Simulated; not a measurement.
# How long does CCSD(T) take for Pb3Te2?

Pb3Te2 has 5 atoms, and is taken here with a charge of +1 and with spin multiplicity 4, which need not be its ground state. A run at the CCSD(T)/def2-SVP level (130 basis functions) needed 3.2 min, on 4 threads of an Arm Neoverse V2, building on an earlier run. Every run below took under five minutes.

Neighbour distances: Pb–Pb 3.38 to 3.51 Å, Pb–Te 2.99 to 3.17 Å. Single points, run with an electronic-structure code. Settings: unrestricted; no search from other starts; core potential; started from an earlier run. Hardware for each run: 4 threads of an Arm Neoverse V2.

| Method | Basis | Energy (hartree) | Correlation energy (hartree) | Wall time | Notes |
| --- | --- | --- | --- | --- | --- |
| LDA | def2-TZVP (250 functions) | −1113.10346 | – | 4.8 s |  |
| PBE-D4 | def2-TZVP (250 functions) | −1114.73821 | – | 9.0 s |  |
| r²SCAN-D4 | def2-TZVP (250 functions) | −1115.11494 | – | 22 s |  |
| PBE0-D4 | def2-TZVP (250 functions) | −1114.66409 | – | 29 s |  |
| r²SCAN0-D4 | def2-TZVP (250 functions) | −1114.87642 | – | 42 s |  |
| MP2 | def2-TZVP (250 functions) | −1111.56413 | −2.10525 | 35 s | 20 frozen orbitals |
| CCSD(T) | def2-SVP (130 functions) | −1109.97326 | −0.55229 | 3.2 min | 20 frozen orbitals |

No ratio to PBE-D4/def2-TZVP is drawn for the higher levels, because of different settings or a start from an earlier run.

The CCSD(T)/def2-SVP run was launched with `dft run in.yaml --threads 4 --pin off --events-out ev --progress --plain --max-ram 4787MiB`.

Times are wall-clock times, each measured once on a host shared with other jobs, which makes it rough. The times of the program are those of a development build of December 2026. The results hold for the settings shown, and need not be converged.
